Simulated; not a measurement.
# What HF and r²SCAN cost for C2H7GaSi

C2H7GaSi (SMILES C=[CH][GaH][SiH3]) has 11 atoms, and is taken here as neutral and with spin multiplicity 1. A run at the r²SCAN-D4/def2-SVP level (113 basis functions) finished in 2.5 s, on 2 threads of an Arm Neoverse V1. Every run below took under ten seconds.

Neighbour distances include: Ga–Si 2.42 Å, Ga–C 2.03 Å, C–C 1.33 Å, Ga–H 1.63 Å. Single points, run with an electronic-structure code. Each one ran with 2 threads of an Arm Neoverse V1.
- r²SCAN-D4 (def2-SVP, 113 functions; no search from other starts): 2.5 s; energy −2294.23624 hartree
- HF (STO-3G, 44 functions): 0.85 s; energy −2265.29874 hartree

No cost ratio is given, since the runs differ in settings.

The r²SCAN-D4/def2-SVP run was launched with `dft run input.yaml --threads 2 --pin off --max-ram 4350MiB --events-out events.jsonl --progress --plain --runs-dir runs`.

Times are wall-clock times, each measured once on a shared host, where other jobs can slow it. The times of the program are those of a development build of December 2026. Unless noted, its times include a search for a lower state from other starts. Results belong to these settings; their convergence is not shown here.
